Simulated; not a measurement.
Timings for Zr32ZnO64: PBEsol and HSE06

The system is a supercell of composition Zr32ZnO64. A run at the HSE06 level (97 atoms, 1×1×1 shifted k mesh) needed 34 s, on one NVIDIA GB200 GPU and 8 threads of an Arm Neoverse V2. Every run below took under a minute.

Cell: 97 atoms, edges of 10.256, 10.423 and 10.590 Å, angles of 90°, 99.6° and 90°, 11.51 Å³ per atom. Single point with forces, populations and analysis of states, computed with an electronic-structure code. Settings: plane waves to 420 eV with PAW; a 1×1×1 shifted k mesh; no spin polarisation; symmetry off. HSE06 took 34 s on one NVIDIA GB200 GPU and 8 threads of an Arm Neoverse V2. Result: gap 2.27 eV, largest force 0.270 eV/Å.

Starting cell: 97 atoms, edges of 10.256, 10.423 and 10.590 Å, angles of 90°, 99.6° and 90°, 11.51 Å³ per atom. Its atoms' positions may differ from those above. Relaxation of the atoms, computed with an electronic-structure code. Further output: populations. Settings: plane waves to 420 eV with PAW; a 1×1×1 shifted k mesh; no spin polarisation; symmetry off. PBEsol took 11 s on one NVIDIA GB200 GPU and 8 threads of an Arm Neoverse V2. Result: gap 1.39 eV.

The HSE06 run was launched with:
    dft run in.yaml --threads 8 --pin off --max-ram 118750MiB --runs-dir r --events-out ev --progress --plain --backend cuda --devices 0, --max-vram 170GiB

Times are wall-clock times, each measured once on a shared host, where other jobs can slow it. Other jobs may have used the GPU too. The times of the program are those of a development build of December 2026. Gaps lie between the cell's highest filled and lowest empty level on the k mesh. Results belong to these settings; their convergence is not shown here.
